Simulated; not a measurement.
# TiHCl: results and run times by method

TiHCl has 3 atoms, and is taken here as neutral and with spin multiplicity 1. A run at the CCSDT(Q)/def2-TZVPP level (120 basis functions) finished in 31 s, on one NVIDIA H100 GPU and 2 threads of an AMD EPYC 7R13 (Zen 3). Every run below took under five minutes.

Neighbour distances: Ti–Cl 2.28 Å, Ti–H 1.82 Å. Single points, run with an electronic-structure code. Settings: def2-TZVPP (120 functions).

| Method | Energy (hartree) | Correlation energy (hartree) | Dipole (D) | Wall time | Hardware | Notes |
| --- | --- | --- | --- | --- | --- | --- |
| PBE | −1309.83271 | – | – | 30 s | 1 thread, AMD EPYC 7R13 (Zen 3) | unrestricted |
| r²SCAN | −1310.18608 | – | 0.26 | 79 s | 1 thread, AMD EPYC 7R13 (Zen 3) | unrestricted; also forces |
| HF | −1308.55353 | – | – | 18 s | 1 thread, AMD EPYC 7R13 (Zen 3) | unrestricted |
| B3LYP | −1310.29110 | – | – | 27 s | 1 thread, AMD EPYC 7R13 (Zen 3) | unrestricted |
| PBE0 | −1309.89865 | – | 0.46 | 24 s | 1 thread, AMD EPYC 7R13 (Zen 3) | unrestricted; also forces |
| ωB97M-V | −1310.17142 | – | 0.53 | 1.9 min | 1 thread, AMD EPYC 7R13 (Zen 3) | unrestricted; also forces |
| PBE-QIDH | −1309.60575 | – | – | 33 s | 1 thread, AMD EPYC 7R13 (Zen 3) | 14 frozen orbitals; unrestricted |
| RPA@PBE | −1309.00819 | −0.51498 | – | 46 s | 1 thread, AMD EPYC 7R13 (Zen 3) | 14 frozen orbitals; unrestricted |
| CCSD(T) | −1308.83342 | −0.31749 | – | 56 s | 1 thread, AMD EPYC 7R13 (Zen 3) | 14 frozen orbitals; also forces |
| CCSDT(Q) | −1308.83938 | −0.32344 | – | 31 s | 1 × NVIDIA H100 + 2 threads, AMD EPYC 7R13 (Zen 3) | 14 frozen orbitals |

No ratio to PBE is drawn for the higher levels, because of different hardware or settings or searches for a lower state. ⟨S²⟩ of the unrestricted determinant reaches 1.00, against 0.00 for a pure spin state. CCSDT(Q) lies 5.96 millihartree below CCSD(T).

The CCSDT(Q) run was launched with `dft run in.yaml --threads 2 --pin off --events-out ev --progress --plain --max-ram 24576MiB --backend cuda --devices 0, --max-vram 18GiB`.

Times are wall-clock times, each measured once on a shared host, where other jobs can slow it. Other jobs may have used the GPU too. The program was a development build of December 2026, and later builds may differ in speed. Unless noted, its times include a search for a lower state from other starts. The results hold for the settings shown, and need not be converged.
